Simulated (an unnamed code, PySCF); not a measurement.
# What LDA and CCSD(T) cost for CH6OSSi

CH6OSSi (SMILES CS[SiH2]O) has 10 atoms, and is taken here as neutral and with spin multiplicity 1. A run at the CCSD(T)/def2-TZVPP level (230 basis functions) needed 2.2 min in the unnamed code, on 2 threads of an Arm Neoverse V1.

Neighbour distances include: Si–S 2.12 Å, C–S 1.82 Å, Si–O 1.65 Å, Si–H 1.48 to 1.49 Å. Single points, computed with the unnamed code. Each run used 2 threads of an Arm Neoverse V1.

| Method | Basis | Energy (hartree) | Correlation energy (hartree) | HOMO–LUMO gap (eV) | Dipole (D) | Wall time | Notes |
| --- | --- | --- | --- | --- | --- | --- | --- |
| LDA | def2-TZVPP (230 functions) | −801.29623 | – | 5.13 | – | 1.8 s |  |
| revPBE-D4 | def2-TZVPP (230 functions) | −804.61878 | – | 5.28 | – | 3.1 s |  |
| B97M-V | def2-TZVPP (230 functions) | −804.57205 | – | 5.82 | – | 14 s |  |
| r²SCAN-D4 | def2-TZVPP (230 functions) | −804.65584 | – | 5.90 | 1.21 | 7.5 s | also forces |
| HSE06-D4 | def2-TZVPP (230 functions) | −804.36296 | – | 6.55 | – | 5.0 s |  |
| PBE0-D4 | def2-TZVPP (230 functions) | −804.38348 | – | 7.33 | – | 4.5 s |  |
| r²SCAN0-D4 | def2-TZVPP (230 functions) | −804.63442 | – | 7.78 | – | 7.5 s |  |
| PBE-QIDH | def2-TZVPP (230 functions) | −804.19433 | – | – | – | 8.5 s | 12 frozen orbitals |
| MP2 | def2-QZVPP (434 functions) | −803.64270 | −0.77779 | – | – | 29 s | 12 frozen orbitals |
| RPA@PBE | def2-TZVPP (230 functions) | −803.99627 | −1.21008 | – | – | 7.5 s | 12 frozen orbitals |
| CCSD(T) | def2-TZVPP (230 functions) | −803.63425 | −0.79567 | – | – | 2.2 min | 12 frozen orbitals |

With matching settings and hardware, PBE-QIDH/def2-TZVPP took about 4.7 times as long as LDA/def2-TZVPP, RPA@PBE/def2-TZVPP about 4.2 times and CCSD(T)/def2-TZVPP about 75 times. No ratio to LDA/def2-TZVPP is drawn for r²SCAN-D4/def2-TZVPP or MP2/def2-QZVPP, since the runs differ in settings.

Another geometry was used too. Neighbour distances include: Si–S 2.15 Å, C–S 1.82 Å, Si–O 1.66 Å, Si–H 1.49 to 1.50 Å. NMR calculations, run with PySCF 2.14.0 (with in-house routines). Settings: density fitting. Each one ran with 1 thread of an Intel Xeon 6975P-C (Granite Rapids).

| Method | Basis | Mean C shielding (ppm) | Mean H shielding (ppm) | HOMO–LUMO gap (eV) | Notes |
| --- | --- | --- | --- | --- | --- |
| KT3 | pcSseg-2 (242 functions) | 165.8 | 28.37 | 4.72 |  |
| PBE0 | pcSseg-1 (112 functions) | 171.4 | 28.15 | 7.24 | continuum solvent, methanol |

The CCSD(T)/def2-TZVPP run was launched with `dft run in.yaml --threads 2 --pin off --events-out ev --progress --plain --max-ram 4352MiB`.

Times are wall-clock times, each measured once on a shared host, where other jobs can slow it. The times of the unnamed code are those of a development build of December 2026. Unless noted, its times include a search for a lower state from other starts. The results hold for the settings shown, and need not be converged.
